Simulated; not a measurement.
How long does r²SCAN take for CuSbSe4?

The system is a crystal of composition CuSbSe4. A run at the r²SCAN level (6 atoms, 6×8×4 k mesh) needed 99 s, on 1 thread of an Arm Neoverse V1. Every run below took under five minutes.

Cell: 6 atoms, space group P2/m, edges of 6.733, 3.681 and 7.695 Å, angles of 90°, 99.6° and 90°, 31.33 Å³ per atom. Single points with forces and stress, computed with an electronic-structure code. Settings: a 6×8×4 k mesh; no spin polarisation. Each one ran with 1 thread of an Arm Neoverse V1.

Method  Basis        Gap (eV)  Pressure (GPa)  Largest force (eV/Å)  Wall time  Notes
PBE     PAW, 420 eV  none      0.0             0.002                 3.9 min    also bands on a path, DOS, Bader charges, populations and fields on a grid
r²SCAN  PAW, 500 eV  none      −1.5            0.344                 99 s

No ratio is drawn from the two times, since the runs differ in settings.

The r²SCAN run was launched with:
    dft run input.yaml --threads 1 --pin off --max-ram 2560MiB --backend cpu --events-out ev --progress --plain --runs-dir out

Each time is the wall time of a single run on a host shared with other jobs, which makes it rough. The program was a development build of December 2026, and later builds may differ in speed. Results belong to these settings; their convergence is not shown here.
